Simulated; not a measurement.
# What PBEsol and HSE06 cost for Ca8Ti7O24

The system is a supercell of composition Ca8Ti7O24 with a charge of −4 per cell. A run at the HSE06 level (39 atoms, 1×1×1 shifted k mesh) finished in 6.6 s, on one NVIDIA GB200 GPU and 8 threads of an Arm Neoverse V2. Every run below took under ten seconds.

Cell: 39 atoms, edges of 7.683 Å, angles of 90°, 11.63 Å³ per atom. Single point with forces, populations and analysis of states, run with an electronic-structure code. Settings: plane waves to 420 eV with PAW; a 1×1×1 shifted k mesh; no spin polarisation; symmetry off. HSE06 took 6.6 s on one NVIDIA GB200 GPU and 8 threads of an Arm Neoverse V2. Result: gap 4.39 eV, largest force 0.477 eV/Å.

Starting cell: 39 atoms, edges of 7.683 Å, angles of 90°, 11.63 Å³ per atom. Its atoms' positions may differ from those above. Relaxation of the atoms, run with an electronic-structure code. Further output: populations. Settings: plane waves to 420 eV with PAW; a 1×1×1 shifted k mesh; no spin polarisation; symmetry off. PBEsol took 6.9 s on one NVIDIA GB200 GPU and 8 threads of an Arm Neoverse V2. Result: gap 2.75 eV.

The HSE06 run was launched with `dft run in.yaml --threads 8 --pin off --max-ram 118750MiB --runs-dir r --events-out ev --progress --plain --backend cuda --devices 0, --max-vram 170GiB`.

Times are wall-clock times, each measured once on a host shared with other jobs, which makes it rough. Other jobs may have used the GPU too. The program was a development build of December 2026, and later builds may differ in speed. Gaps lie between the cell's highest filled and lowest empty level on the k mesh. The 1×1×1 mesh is coarse, and a denser one would cost more. The results hold for the settings shown, and need not be converged.
